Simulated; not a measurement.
# How long does B3LYP take for Zn9H26Se9?

Zn9H26Se9 has 44 atoms, and is taken here with a charge of −1 and with spin multiplicity 2. A run at the B3LYP-D4/def2-TZVP level (1020 basis functions) finished in 26 s, on one NVIDIA H100 GPU and 11 threads of an AMD EPYC 7R13 (Zen 3), building on an earlier run. Every run below took under a minute.

Neighbour distances: Zn–Se 2.39 to 2.73 Å, Zn–Zn 2.65 Å, Se–H 1.48 to 1.51 Å, Zn–H 1.56 to 1.85 Å. No bond of normal length joins its 5 pieces, which come within 0.79 Å. Single points, computed with an electronic-structure code. Settings: def2-TZVP (1020 functions); unrestricted; no search from other starts; density fitting. Each run used one NVIDIA H100 GPU and 11 threads of an AMD EPYC 7R13 (Zen 3).

| Method | Energy (hartree) | Wall time | Notes |
| --- | --- | --- | --- |
| PBE-D4 | −37638.78145 | 12 s | started from an earlier run |
| B3LYP-D4 | −37645.30986 | 26 s | started from an earlier run |
| PBE0-D4 | −37639.65025 | 25 s |  |

No ratio to PBE-D4 is drawn for B3LYP-D4 or PBE0-D4, because of different settings or a start from an earlier run. The highest filled level lies above zero in at least one run, where the extra charge is then held only by the finite basis.

The B3LYP-D4 run was launched with `dft run in.yaml --threads 11 --pin off --events-out ev --progress --plain --max-ram 110592MiB --backend cuda --devices 0, --max-vram 75GiB`.

Times are wall-clock times, each measured once on a shared host, where other jobs can slow it. The times of the program are those of a development build of December 2026. The results hold for the settings shown, and need not be converged.
